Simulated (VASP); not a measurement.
# Timings for ZrNi2Ga: PBE and r²SCAN

The system is a crystal of composition ZrNi2Ga. A run at the r²SCAN level (4 atoms, 10×10×10 k mesh) took 6.6 min in VASP, with 1 MPI rank on an AMD EPYC 7R13 (Zen 3). Every run below took under ten minutes.

Cell: 4 atoms, space group Fm-3m, edges of 4.315 Å, angles of 60°, 14.21 Å³ per atom. Single point with populations, computed with VASP 6.6.1. Settings: plane waves to 600 eV with PAW (Ga_d, Ni, Zr_sv); an 8×8×8 k mesh; spin-polarised; total moment held. PBE+U (U = 6.2 eV on Ni) took 2.3 min with 1 MPI rank on an AMD EPYC 9R14 (Zen 4). Result: pressure −0.7 GPa, net moment 2.10 μB.

Another cell: 4 atoms, space group Fm-3m, edges of 4.182 Å, angles of 60°, 12.93 Å³ per atom. Single point, run with VASP 6.6.1. Settings: plane waves to 660 eV with PAW (Ga_d, Ni, Zr_sv); a 10×10×10 k mesh; no spin polarisation. r²SCAN took 6.6 min with 1 MPI rank on an AMD EPYC 7R13 (Zen 3). Result: no gap, pressure 14.8 GPa.

The time of r²SCAN includes a first step with PBE, which took 86 s. A busy host probably lengthened the run of r²SCAN.

Each step of the r²SCAN run was launched with `mpirun -np 1 vasp_std > vasp.out`.

Times are wall-clock times, each measured once on a shared host, where other jobs can slow it. The results hold for the settings shown, and need not be converged.
